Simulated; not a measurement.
# The cost of calculations on CH2AlS2

CH2AlS2 (SMILES [S-][AlH-]1[CH]=[S+]1) has 6 atoms, and is taken here with a charge of −1 and with spin multiplicity 1. A run at the r²SCAN-D4/def2-SVPD level (114 basis functions) took 1.9 s, on 2 threads of an Arm Neoverse V1. Every run below took under ten seconds.

Neighbour distances include: Al–S 2.10 to 2.50 Å, C–S 1.67 Å, Al–C 2.00 Å, Al–H 1.55 Å. Single points, run with an electronic-structure code. Each run used 2 threads of an Arm Neoverse V1.

| Method | Basis | Energy (hartree) | Wall time | Notes |
| --- | --- | --- | --- | --- |
| r²SCAN-D4 | def2-SVPD (114 functions) | −1077.75505 | 1.9 s | no search from other starts |
| HF | STO-3G (34 functions) | −1063.71576 | 0.12 s |  |

No ratio is drawn from the two times, since the runs differ in settings.

The r²SCAN-D4/def2-SVPD run was launched with `dft run input.yaml --threads 2 --pin off --max-ram 4350MiB --events-out events.jsonl --progress --plain --runs-dir runs`.

Times are wall-clock times, each measured once on a host shared with other jobs, which makes it rough. The times of the program are those of a development build of December 2026. Unless noted, its times include a search for a lower state from other starts. The results hold for the settings shown, and need not be converged.
